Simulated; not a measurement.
# Timings for C5H5NO2: PBE, CCSD(T) and more

C5H5NO2 has 13 atoms, and is taken here with a charge of +1 and with spin multiplicity 2. A run at the CCSD(T)/def2-TZVPP level (318 basis functions) finished in 2.2 min, on one NVIDIA H100 GPU and 2 threads of an AMD EPYC 7R13 (Zen 3). Every run below took under five minutes.

Neighbour distances: C–O 1.20 Å, C–N 1.38 to 1.44 Å, C–C 1.33 to 1.50 Å, C–H 1.08 to 1.09 Å. Single points, computed with an electronic-structure code. Settings: unrestricted. Hardware for each run: one NVIDIA H100 GPU and 2 threads of an AMD EPYC 7R13 (Zen 3).

| Method | Basis | Energy (hartree) | Correlation energy (hartree) | Wall time | Notes |
| --- | --- | --- | --- | --- | --- |
| PBE-D4 | def2-TZVPP (318 functions) | −398.11109 | – | 22 s |  |
| r²SCAN-D4 | def2-TZVPP (318 functions) | −398.34380 | – | 26 s |  |
| B3LYP-D4 | def2-TZVPP (318 functions) | −398.55934 | – | 23 s |  |
| PBE0-D4 | def2-TZVPP (318 functions) | −398.09832 | – | 17 s |  |
| ωB97M-V | def2-TZVPP (318 functions) | −398.40398 | – | 22 s |  |
| B2PLYP | def2-TZVPP (318 functions) | −398.22983 | – | 32 s | 8 frozen orbitals |
| MP2 | def2-QZVPP (606 functions) | −397.72244 | −1.43591 | 57 s | 8 frozen orbitals |
| CCSD(T) | def2-TZVPP (318 functions) | −397.74519 | −1.47583 | 2.2 min | 8 frozen orbitals |

No ratio to PBE-D4/def2-TZVPP is drawn for the higher levels, because of different settings or searches for a lower state. ⟨S²⟩ of the unrestricted determinant reaches 1.20, against 0.75 for a pure spin state.

The CCSD(T)/def2-TZVPP run was launched with `dft run in.yaml --threads 2 --pin off --events-out ev --progress --plain --max-ram 32768MiB --backend cuda --devices 0, --max-vram 18GiB`.

Times are wall-clock times, each measured once on a host shared with other jobs, which makes it rough. Other jobs may have used the GPU too. The program was a development build of December 2026, and later builds may differ in speed. Unless noted, its times include a search for a lower state from other starts. The results hold for the settings shown, and need not be converged.
